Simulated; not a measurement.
# CH4ClF3GeSi at 3 levels of theory: results, times and hardware

CH4ClF3GeSi (SMILES FC(F)(F)[SiH](Cl)[GeH3]) has 11 atoms, and is taken here as neutral and with spin multiplicity 1. A run at the CCSD(T)/def2-SVP level (144 basis functions) took 55 s, on 2 threads of an Arm Neoverse V2. Every run below took under a minute.

Neighbour distances include: Ge–Si 2.38 Å, Si–Cl 2.07 Å, Si–C 1.94 Å, C–F 1.33 to 1.35 Å. Single points, computed with an electronic-structure code. Hardware for each run: 2 threads of an Arm Neoverse V2.

| Method | Basis | Energy (hartree) | Correlation energy (hartree) | Wall time | Notes |
| --- | --- | --- | --- | --- | --- |
| MP2 | def2-TZVPP (312 functions) | −3164.00657 | −1.46719 | 14 s | 23 frozen orbitals |
| CCSD(T) | def2-SVP (144 functions) | −3162.80012 | −1.20922 | 55 s | 23 frozen orbitals |

No cost ratio is given, since the runs differ in settings.

Another geometry was used too. Neighbour distances include: Ge–Si 2.33 Å, Si–Cl 1.99 Å, Si–C 1.94 Å, C–F 1.34 to 1.35 Å. Single point, computed with an electronic-structure code. Settings: def2-SVP (144 functions); no search from other starts. r²SCAN-D4 took 3.9 s on 2 threads of an Arm Neoverse V2. Result: energy −3165.81924 hartree, HOMO–LUMO gap 6.43 eV.

The CCSD(T)/def2-SVP run was launched with `dft run input.yaml --threads 2 --pin off --max-ram 5220MiB --events-out events.jsonl --progress --plain --runs-dir runs`.

Each time is the wall time of a single run on a shared host, where other jobs can slow it. The times of the program are those of a development build of December 2026. Unless noted, its times include a search for a lower state from other starts. Results belong to these settings; their convergence is not shown here.
